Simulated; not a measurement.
Timings for C10H17GeN: PBE, PBE0 and more

C10H17GeN has 29 atoms, and is taken here as neutral and with spin multiplicity 3, which need not be its ground state. A run at the PBE0-D4/def2-SVP level (271 basis functions) took 34 s, on 4 threads of an Arm Neoverse V1.

Neighbour distances include: Ge–N 1.87 Å, Ge–C 1.95 to 1.96 Å, C–N 1.46 to 1.47 Å, C–C 1.35 to 1.55 Å. Single points, computed with an electronic-structure code. Settings: def2-SVP (271 functions); unrestricted; no search from other starts. Each run used 4 threads of an Arm Neoverse V1.

Method     Energy (hartree)  Wall time  Notes
PBE-D4     −2521.36542       18 s       started from an earlier run
r²SCAN-D4  −2521.98060       42 s       started from an earlier run
PBE0-D4    −2521.47670       34 s

No ratio to PBE-D4 is drawn for r²SCAN-D4 or PBE0-D4, because of different settings or a start from an earlier run.

The PBE0-D4 run was launched with:
    dft run in.yaml --threads 4 --pin off --events-out ev --progress --plain --max-ram 6963MiB

Times are wall-clock times, each measured once on a host shared with other jobs, which makes it rough. The program was a development build of December 2026, and later builds may differ in speed. Results belong to these settings; their convergence is not shown here.
